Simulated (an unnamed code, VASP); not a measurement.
# The cost of calculations on CoSn2

The system is a crystal of composition CoSn2. A relaxation of cell and atoms at the r²SCAN level (3 atoms, 6×6×6 k mesh) took 10 s in the unnamed code, on 1 thread of an Intel Xeon 6975P-C (Granite Rapids).

Starting cell: 3 atoms, space group Fm-3m, edges of 4.262 Å, angles of 60°, 18.25 Å³ per atom. Relaxation of cell and atoms, computed with the unnamed code. Settings: plane waves to 500 eV with PAW; a 6×6×6 k mesh; no spin polarisation. r²SCAN took 10 s on 1 thread of an Intel Xeon 6975P-C (Granite Rapids). Result: relaxed volume 19.33 Å³/atom, no gap.

Starting cell: 3 atoms, space group Fm-3m, edges of 4.149 Å, angles of 60°, 16.84 Å³ per atom. Relaxation of cell and atoms, computed with VASP 6.6.1. Settings: plane waves to 600 eV with PAW (Co, Sn_d); a 6×6×6 k mesh; no spin polarisation; PBEsol. Result: relaxed volume 19.12 Å³/atom, no gap.

The r²SCAN run was launched with `dft run input.yaml --threads 1 --pin off --max-ram 3072MiB --backend cpu --events-out ev --progress --plain --runs-dir out`.

Times are wall-clock times, each measured once on a host shared with other jobs, which makes it rough. The unnamed code was a development build of December 2026, and later builds may differ in speed. The results hold for the settings shown, and need not be converged.
